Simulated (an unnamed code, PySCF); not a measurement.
# The cost of calculations on C4H3BCl2O

C4H3BCl2O (SMILES O=C1C=CC1B(Cl)Cl) has 11 atoms, and is taken here as neutral and with spin multiplicity 1. A run at the CCSD(T)/def2-SVP level (135 basis functions) finished in 21 s in the unnamed code, on 4 threads of an Arm Neoverse V1.

Neighbour distances include: B–Cl 1.76 Å, C–O 1.19 Å, C–C 1.35 to 1.61 Å, B–C 1.56 Å. Single points, run with the unnamed code. Hardware for each run: 4 threads of an Arm Neoverse V1.

| Method | Basis | Energy (hartree) | Correlation energy (hartree) | Wall time | Notes |
| --- | --- | --- | --- | --- | --- |
| MP2 | def2-TZVPP (312 functions) | −1173.23571 | −1.31831 | 9.9 s | 16 frozen orbitals |
| CCSD(T) | def2-SVP (135 functions) | −1172.44835 | −1.12967 | 21 s | 16 frozen orbitals |

No cost ratio is given, since the runs differ in settings.

Another geometry was used too. Neighbour distances include: B–Cl 1.71 to 1.72 Å, C–O 1.19 Å, C–C 1.34 to 1.58 Å, B–C 1.58 Å. TDDFT calculation with polarisability, run with PySCF 2.14.0 (with in-house routines). Settings: def2-SVPD (201 functions); density fitting; PBE0 (6 singlets and 2 triplets). Result: lowest singlet excitation 3.84 eV, HOMO–LUMO gap 5.66 eV.

Neighbour distances include: B–Cl 1.71 to 1.72 Å, C–O 1.19 Å, C–C 1.34 to 1.58 Å, B–C 1.58 Å. Single point, computed with the unnamed code. Settings: def2-SVP (135 functions); no search from other starts. r²SCAN-D4 took 1.9 s on 4 threads of an Arm Neoverse V1. Result: energy −1174.06385 hartree.

The CCSD(T)/def2-SVP run was launched with `dft run input.yaml --threads 4 --pin off --max-ram 7830MiB --events-out events.jsonl --progress --plain --runs-dir runs`.

Times are wall-clock times, each measured once on a host shared with other jobs, which makes it rough. The unnamed code was a development build of December 2026, and later builds may differ in speed. Unless noted, its times include a search for a lower state from other starts. Results belong to these settings; their convergence is not shown here.
